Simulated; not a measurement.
# C3H6GeN2S at 2 levels of theory: results, times and hardware

C3H6GeN2S (SMILES Sn1cnc[c]1[GeH3]) has 13 atoms, and is taken here as neutral and with spin multiplicity 3, which need not be its ground state. A run at the PBE0/def2-SVPD level (213 basis functions) took 69 s, on 2 threads of an Intel Xeon at 2.5 GHz (Skylake/Cascade Lake). Every run below took under five minutes.

Neighbour distances include: Ge–C 1.94 Å, N–S 1.73 Å, C–N 1.32 to 1.40 Å, C–C 1.39 Å. Single point, run with an electronic-structure code. Settings: def2-SVPD (213 functions); unrestricted. PBE0 took 69 s on 2 threads of an Intel Xeon at 2.5 GHz (Skylake/Cascade Lake). Result: energy −2701.25037 hartree.

Another geometry was used too. Neighbour distances include: Ge–C 1.93 Å, N–S 1.70 Å, C–N 1.30 to 1.38 Å, C–C 1.37 Å. Single point, computed with an electronic-structure code. Settings: def2-SVP (150 functions); unrestricted; no search from other starts. r²SCAN-D4 took 17 s on 2 threads of an Intel Xeon at 2.5 GHz (Skylake/Cascade Lake). Result: energy −2701.72698 hartree.

The PBE0/def2-SVPD run was launched with `dft run input.yaml --threads 2 --pin off --max-ram 5220MiB --events-out events.jsonl --progress --plain --runs-dir runs`.

Each time is the wall time of a single run on a shared host, where other jobs can slow it. The program was a development build of December 2026, and later builds may differ in speed. Unless noted, its times include a search for a lower state from other starts. The results hold for the settings shown, and need not be converged.
